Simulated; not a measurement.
# Timings for GeNH3Cl3F: PBE and PBE0

GeNH3Cl3F has 9 atoms, and is taken here as neutral and with spin multiplicity 1. A geometry optimisation at the PBE0-D4/def2-SVP level (129 basis functions) finished in 20 s, on 4 threads of an Arm Neoverse V2. Every run below took under a minute.

Neighbour distances at the start: Ge–Cl 2.12 to 2.13 Å, Ge–F 1.70 Å, N–H 1.01 to 1.03 Å. No bond of normal length joins GeCl3F and NH3, which come within 2.12 Å. Geometry optimisation, computed with an electronic-structure code. Settings: def2-SVP (129 functions). PBE0-D4 took 20 s on 4 threads of an Arm Neoverse V2. Result: energy −3612.48680 hartree, dipole 2.30 D.

Neighbour distances at the start: Ge–Cl 2.15 to 2.20 Å, Ge–F 1.74 Å, N–H 1.02 to 1.04 Å. No bond of normal length joins GeCl3F and NH3, which come within 2.57 Å. Geometry optimisation, run with an electronic-structure code. Settings: def2-SVP (129 functions). PBE-D4 took 11 s on 4 threads of an Arm Neoverse V2. Result: energy −3612.31472 hartree, dipole 0.69 D.

The PBE0-D4 run was launched with `dft run input.yaml --threads 4 --pin off --max-ram 5120MiB --backend cpu --events-out ev --progress --plain --runs-dir out`.

Each time is the wall time of a single run on a host shared with other jobs, which makes it rough. The times of the program are those of a development build of December 2026. Unless noted, its times include a search for a lower state from other starts. The results hold for the settings shown, and need not be converged.
